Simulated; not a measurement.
What PBE and CCSD(T) cost for C3H9AlO

C3H9AlO has 14 atoms, and is taken here as neutral and with spin multiplicity 1. A run at the CCSD(T)/def2-TZVPP level (292 basis functions) took 4.9 min, on 4 threads of an Arm Neoverse V1.

Neighbour distances include: Al–O 1.98 Å, Al–C 2.00 Å, C–O 1.50 Å, C–C 1.51 Å. Single points, computed with an electronic-structure code. Hardware for each run: 4 threads of an Arm Neoverse V1.

Method     Basis                       Energy (hartree)  Correlation energy (hartree)  HOMO–LUMO gap (eV)  Dipole (D)  Wall time  Notes
PBE-D4     def2-TZVPP (292 functions)  −437.09101        –                             4.89                3.99        3.4 s      also forces
r²SCAN-D4  def2-TZVPP (292 functions)  −437.33762        –                             5.68                4.06        6.5 s      also forces
B3LYP-D4   def2-TZVPP (292 functions)  −437.52386        –                             6.46                4.02        6.5 s      also forces
PBE0-D4    def2-TZVPP (292 functions)  −437.13846        –                             6.96                –           3.8 s
ωB97X-V    def2-TZVPP (292 functions)  −437.37992        –                             11.20               –           11 s
B2PLYP     def2-TZVPP (292 functions)  −437.19168        –                             –                   –           7.5 s      9 frozen orbitals
MP2        def2-QZVPP (568 functions)  −436.63894        −0.91161                      –                   –           44 s       9 frozen orbitals
CCSD(T)    def2-TZVPP (292 functions)  −436.64770        −0.93679                      –                   –           4.9 min    9 frozen orbitals

On like hardware and at like settings, r²SCAN-D4/def2-TZVPP took about 1.9 times as long as PBE-D4/def2-TZVPP, and B3LYP-D4/def2-TZVPP about 1.9 times. No ratio to PBE-D4/def2-TZVPP is drawn for the other higher levels, since the runs differ in settings.

The CCSD(T)/def2-TZVPP run was launched with:
    dft run in.yaml --threads 4 --pin off --events-out ev --progress --plain --max-ram 10444MiB

Each time is the wall time of a single run on a shared host, where other jobs can slow it. The times of the program are those of a development build of December 2026. Unless noted, its times include a search for a lower state from other starts. The results hold for the settings shown, and need not be converged.
